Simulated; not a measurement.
# Al7BN8: results and run times by method

The system is a periodic cell of composition Al7BN8. A run at the HSE06 level (96 atoms, 1×1×1 k mesh) needed 64 s, on one NVIDIA H100 GPU and 1 thread of an AMD EPYC 7R13 (Zen 3). Every run below took under five minutes.

Cell: 96 atoms, space group P1, edges of 9.144, 10.559 and 9.790 Å, angles of 90°, 9.85 Å³ per atom. Single points with forces, populations and analysis of states, computed with an electronic-structure code. Settings: plane waves to 420 eV with PAW; a 1×1×1 k mesh; no spin polarisation. Each run used one NVIDIA H100 GPU and 1 thread of an AMD EPYC 7R13 (Zen 3).

| Method | Gap (eV) | Largest force (eV/Å) | Wall time |
| --- | --- | --- | --- |
| PBE | 4.02 | 2.606 | 6.5 s |
| HSE06 | 5.36 | 2.731 | 64 s |

No ratio is drawn from the two times, because of a GPU on a shared host. From PBE to HSE06 the gap goes from 4.02 to 5.36 eV. The forces show that the atoms are well away from equilibrium.

The HSE06 run was launched with `dft run in.yaml --threads 1 --pin off --max-ram 30400MiB --runs-dir r --events-out ev --progress --plain --backend cuda --devices 0, --max-vram 18GiB`.

Times are wall-clock times, each measured once on a host shared with other jobs, which makes it rough. Other jobs may have used the GPU too. The program was a development build of December 2026, and later builds may differ in speed. Gaps are read on the k mesh, which can miss the band edges. Results belong to these settings; their convergence is not shown here.
